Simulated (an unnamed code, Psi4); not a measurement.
How long does CCSD(T) take for C2H4ClI?

C2H4ClI (SMILES ClCCI) has 8 atoms, and is taken here as neutral and with spin multiplicity 1. A run at the CCSD(T)/def2-TZVPP level (210 basis functions) finished in 2.0 min in the unnamed code, on 4 threads of an Arm Neoverse V1.

Neighbour distances: C–I 2.14 Å, C–Cl 1.78 Å, C–C 1.50 Å, C–H 1.09 Å. Single points, computed with the unnamed code. Settings: core potential. Hardware for each run: 4 threads of an Arm Neoverse V1.

Method     Basis                       Energy (hartree)  Correlation energy (hartree)  HOMO–LUMO gap (eV)  Dipole (D)  Wall time  Notes
LDA        def2-TZVPP (210 functions)  −833.92628        –                             4.29                –           1.1 s
revPBE-D4  def2-TZVPP (210 functions)  −836.52700        –                             4.37                –           1.9 s
B97M-V     def2-TZVPP (210 functions)  −836.43908        –                             4.90                –           9.0 s
r²SCAN-D4  def2-TZVPP (210 functions)  −836.60998        –                             4.83                2.53        4.8 s      also forces
BHLYP-D4   def2-TZVPP (210 functions)  −836.48028        –                             8.36                –           3.8 s
HSE06-D4   def2-TZVPP (210 functions)  −836.32996        –                             5.64                –           3.1 s
PBE0-D4    def2-TZVPP (210 functions)  −836.34448        –                             6.42                –           2.8 s
PBE-QIDH   def2-TZVPP (210 functions)  −836.09263        –                             –                   –           4.9 s      11 frozen orbitals
MP2        def2-QZVPP (386 functions)  −835.53281        −1.25040                      –                   –           16 s       11 frozen orbitals
RPA@PBE    def2-TZVPP (210 functions)  −835.73178        −1.50865                      –                   –           4.9 s      11 frozen orbitals
CCSD(T)    def2-TZVPP (210 functions)  −835.34203        −1.07732                      –                   –           2.0 min    11 frozen orbitals

At the same numerical settings on the same kind of machine, PBE-QIDH/def2-TZVPP took about 4.3 times as long as LDA/def2-TZVPP, RPA@PBE/def2-TZVPP about 4.3 times and CCSD(T)/def2-TZVPP about 100 times. No ratio to LDA/def2-TZVPP is drawn for r²SCAN-D4/def2-TZVPP or MP2/def2-QZVPP, since the runs differ in settings.

Another geometry was used too. Neighbour distances: C–I 2.14 Å, C–Cl 1.79 Å, C–C 1.50 Å, C–H 1.09 Å. Single points, computed with Psi4 1.11. Settings: def2-SVP (92 functions); core potential.

Method      Energy (hartree)  Correlation energy (hartree)  HOMO–LUMO gap (eV)  Dipole (D)  Notes
PBE         −836.00270        –                             4.43                0.16        also forces
r²SCAN      −836.35141        –                             4.90                0.21        also forces
HF          −834.00946        –                             12.82               0.25
ωB97X-V     −836.21384        –                             11.04               0.29
DSD-PBEP86  −835.30340        –                             –                   –           11 frozen orbitals; density fitting for correlation
MP2         −834.54881        −0.53934                      –                   –           11 frozen orbitals

No ratio to PBE is drawn for the higher levels, since the runs differ in hardware or settings.

The geometry is the same as just above. Single points, computed with the unnamed code. Each run used 1 thread of an Arm Neoverse V1.

Method    Basis                    Energy (hartree)  Correlation energy (hartree)  HOMO–LUMO gap (eV)  Wall time  Notes
SVWN5     def2-SVP (92 functions)  −833.67834        –                             4.36                6.3 s      core potential
CCSDT(Q)  STO-3G (50 functions)    −7382.57709       −0.16182                      –                   4.2 s      25 frozen orbitals; low accuracy setting

No cost ratio is given, since the runs differ in settings.

Neighbour distances at the start: C–I 2.16 Å, C–Cl 1.79 Å, C–C 1.51 Å, C–H 1.09 Å. Geometry optimisation, computed with the unnamed code. Settings: def2-TZVP (173 functions); core potential. PBE0-D4 took 14 s on one NVIDIA H100 GPU and 2 threads of an AMD EPYC 7R13 (Zen 3). Result: energy −836.34301 hartree, dipole 2.50 D.

The CCSD(T)/def2-TZVPP run was launched with:
    dft run in.yaml --threads 4 --pin off --events-out ev --progress --plain --max-ram 10444MiB

Each time is the wall time of a single run on a host shared with other jobs, which makes it rough. Other jobs may have used the GPU too. The unnamed code was a development build of December 2026, and later builds may differ in speed. Unless noted, its times include a search for a lower state from other starts. The results hold for the settings shown, and need not be converged.
